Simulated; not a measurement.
# Timings for CH3Si3: HF and r²SCAN

CH3Si3 (SMILES C[Si-]=[Si]=[Si]) has 7 atoms, and is taken here with a charge of −1 and with spin multiplicity 1. A run at the r²SCAN-D4/def2-SVPD level (116 basis functions) finished in 3.9 s, on 2 threads of an Arm Neoverse N1. Every run below took under ten seconds.

Neighbour distances: Si–Si 2.12 to 2.18 Å, Si–C 1.93 Å, C–H 1.10 Å. Single points, computed with an electronic-structure code. Each one ran with 2 threads of an Arm Neoverse N1.

| Method | Basis | Energy (hartree) | HOMO–LUMO gap (eV) | Wall time | Notes |
| --- | --- | --- | --- | --- | --- |
| r²SCAN-D4 | def2-SVPD (116 functions) | −907.93027 | 0.83 | 3.9 s | no search from other starts |
| HF | STO-3G (35 functions) | −895.55441 | – | 0.38 s |  |

No ratio is drawn from the two times, since the runs differ in settings.

The r²SCAN-D4/def2-SVPD run was launched with `dft run input.yaml --threads 2 --pin off --max-ram 4350MiB --events-out events.jsonl --progress --plain --runs-dir runs`.

Times are wall-clock times, each measured once on a host shared with other jobs, which makes it rough. The program was a development build of December 2026, and later builds may differ in speed. Unless noted, its times include a search for a lower state from other starts. Results belong to these settings; their convergence is not shown here.
